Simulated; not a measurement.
Ge10H16: results and run times by method

Ge10H16 has 26 atoms, and is taken here with a charge of +1 and with spin multiplicity 2. A run at the PBE0-D4/def2-TZVP level (576 basis functions) took 37 s, on one NVIDIA H100 GPU and 2 threads of an AMD EPYC 7R13 (Zen 3). Every run below took under a minute.

Neighbour distances: Ge–Ge 2.45 Å, Ge–H 1.56 Å. Single points, computed with an electronic-structure code. Settings: def2-TZVP (576 functions); unrestricted; no search from other starts; density fitting. Each run used one NVIDIA H100 GPU and 2 threads of an AMD EPYC 7R13 (Zen 3).

Method      Energy (hartree)  Wall time  Notes
PBE-D4      −20776.41174      17 s       started from an earlier run
PBE0-D4     −20776.95338      37 s
r²SCAN0-D4  −20779.27311      45 s       started from an earlier run

No ratio to PBE-D4 is drawn for PBE0-D4 or r²SCAN0-D4, because of different settings or a start from an earlier run.

The PBE0-D4 run was launched with:
    dft run in.yaml --threads 2 --pin off --events-out ev --progress --plain --max-ram 32768MiB --backend cuda --devices 0, --max-vram 18GiB

Each time is the wall time of a single run on a host shared with other jobs, which makes it rough. Other jobs may have used the GPU too. The program was a development build of December 2026, and later builds may differ in speed. The results hold for the settings shown, and need not be converged.
